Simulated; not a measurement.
The cost of calculations on CH5BOSi

CH5BOSi has 9 atoms, and is taken here as neutral and with spin multiplicity 1. A run at the CCSD(T)/def2-TZVPP level (205 basis functions) took 83 s, on 2 threads of an Arm Neoverse V1. Every run below took under five minutes.

Neighbour distances include: Si–C 1.71 Å, B–O 1.37 Å, B–C 1.53 Å, Si–H 1.48 Å. Single points, run with an electronic-structure code. Settings: def2-TZVPP (205 functions). Each run used 2 threads of an Arm Neoverse V1.

Method     Energy (hartree)  Correlation energy (hartree)  HOMO–LUMO gap (eV)  Wall time  Notes
PBE-D4     −430.42316        –                             –                   2.6 s
r²SCAN-D4  −430.64213        –                             –                   5.5 s
B3LYP-D4   −430.79105        –                             –                   3.4 s
PBE0-D4    −430.46111        –                             4.94                3.5 s
ωB97M-V    −430.66653        –                             –                   11 s
CCSD(T)    −430.01490        −0.68569                      –                   83 s       8 frozen orbitals

With matching settings and hardware, r²SCAN-D4 took about 2.2 times as long as PBE-D4, ωB97M-V about 4.3 times and CCSD(T) about 32 times.

The CCSD(T) run was launched with:
    dft run in.yaml --threads 2 --pin off --events-out ev --progress --plain --max-ram 4352MiB

Times are wall-clock times, each measured once on a host shared with other jobs, which makes it rough. The program was a development build of December 2026, and later builds may differ in speed. Unless noted, its times include a search for a lower state from other starts. Results belong to these settings; their convergence is not shown here.
